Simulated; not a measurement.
# Cu4: results and run times by method

Cu4 has 4 atoms, and is taken here as neutral and with spin multiplicity 3, which need not be its ground state. A run at the B2PLYP/def2-TZVP level (180 basis functions) finished in 14 s, on 4 threads of an Arm Neoverse V2, building on an earlier run.

Neighbour distances: Cu–Cu 2.31 to 2.53 Å. Single points, run with an electronic-structure code. Settings: unrestricted; no search from other starts. Each run used 4 threads of an Arm Neoverse V2.
- LDA (def2-TZVP, 180 functions; started from an earlier run): 2.9 s; energy −6551.11345 hartree
- PBE-D4 (def2-TZVP, 180 functions; started from an earlier run): 6.0 s; energy −6561.17567 hartree
- r²SCAN-D4 (def2-TZVP, 180 functions; started from an earlier run): 17 s; energy −6562.07509 hartree
- HF (STO-3G, 72 functions): 12 s; energy −6482.00660 hartree
- PBE0-D4 (def2-TZVP, 180 functions; started from an earlier run): 12 s; energy −6561.13572 hartree
- B2PLYP (def2-TZVP, 180 functions; 36 frozen orbitals; started from an earlier run): 14 s; energy −6560.89879 hartree

No ratio to PBE-D4/def2-TZVP is drawn for r²SCAN-D4/def2-TZVP, PBE0-D4/def2-TZVP or B2PLYP/def2-TZVP, because of a start from an earlier run. ⟨S²⟩ of the unrestricted determinant reaches 7.98, against 2.00 for a pure spin state.

The B2PLYP/def2-TZVP run was launched with `dft run in.yaml --threads 4 --pin off --events-out ev --progress --plain --max-ram 4787MiB`.

Times are wall-clock times, each measured once on a host shared with other jobs, which makes it rough. The program was a development build of December 2026, and later builds may differ in speed. The results hold for the settings shown, and need not be converged.
